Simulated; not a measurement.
# What PBE0 and CCSD(T) cost for CH4BeGeSi

CH4BeGeSi has 8 atoms, and is taken here as neutral and with spin multiplicity 1. A run at the CCSD(T)/def2-TZVP level (159 basis functions) needed 32 s, on 2 threads of an Arm Neoverse V2. Every run below took under a minute.

Neighbour distances include: Ge–Si 2.49 Å, Ge–C 2.03 Å, Si–C 1.93 Å, Be–C 1.64 Å. Single points, computed with an electronic-structure code. Each run used 2 threads of an Arm Neoverse V2.

| Method | Basis | Energy (hartree) | Correlation energy (hartree) | HOMO–LUMO gap (eV) | Dipole (D) | Wall time | Notes |
| --- | --- | --- | --- | --- | --- | --- | --- |
| PBE0 | def2-TZVPD (192 functions) | −2421.25571 | – | 4.28 | 1.19 | 5.4 s | also forces |
| CCSD(T) | def2-TZVP (159 functions) | −2419.73403 | −0.65520 | – | – | 32 s | 15 frozen orbitals |

No ratio is drawn from the two times, since the runs differ in settings.

The CCSD(T)/def2-TZVP run was launched with `dft run input.yaml --threads 2 --pin off --max-ram 4350MiB --events-out events.jsonl --progress --plain --runs-dir runs`.

Each time is the wall time of a single run on a host shared with other jobs, which makes it rough. The times of the program are those of a development build of December 2026. Unless noted, its times include a search for a lower state from other starts. The results hold for the settings shown, and need not be converged.
